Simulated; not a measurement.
# C7H14N2O: results and run times by method

C7H14N2O (SMILES CN(C)C=CC(=O)N(C)C) has 24 atoms, and is taken here as neutral and with spin multiplicity 1. A geometry optimisation at the PBE0-D4/def2-TZVP level (394 basis functions) needed 10 min, on 8 threads of an Intel Xeon at 2.5 GHz (Skylake/Cascade Lake).

Neighbour distances at the start: C–O 1.24 Å, C–N 1.36 to 1.45 Å, C–C 1.37 to 1.48 Å, C–H 1.10 to 1.12 Å. Geometry optimisation, computed with an electronic-structure code. Settings: def2-TZVP (394 functions). PBE0-D4 took 10 min on 8 threads of an Intel Xeon at 2.5 GHz (Skylake/Cascade Lake). Result: energy −459.53764 hartree, dipole 4.36 D.

Neighbour distances at the start: C–O 1.23 Å, C–N 1.35 to 1.44 Å, C–C 1.35 to 1.46 Å, C–H 1.07 to 1.10 Å. Geometry optimisation, run with an electronic-structure code. Settings: def2-SVP (210 functions). PBE-D4 took 36 s on 8 threads of an Intel Xeon at 2.5 GHz (Skylake/Cascade Lake). Result: energy −458.99873 hartree, dipole 4.23 D.

The PBE0-D4/def2-TZVP run was launched with `dft run input.yaml --threads 8 --pin off --max-ram 22528MiB --backend cpu --events-out ev --progress --plain --runs-dir out`.

Each time is the wall time of a single run on a shared host, where other jobs can slow it. The program was a development build of December 2026, and later builds may differ in speed. Unless noted, its times include a search for a lower state from other starts. The results hold for the settings shown, and need not be converged.
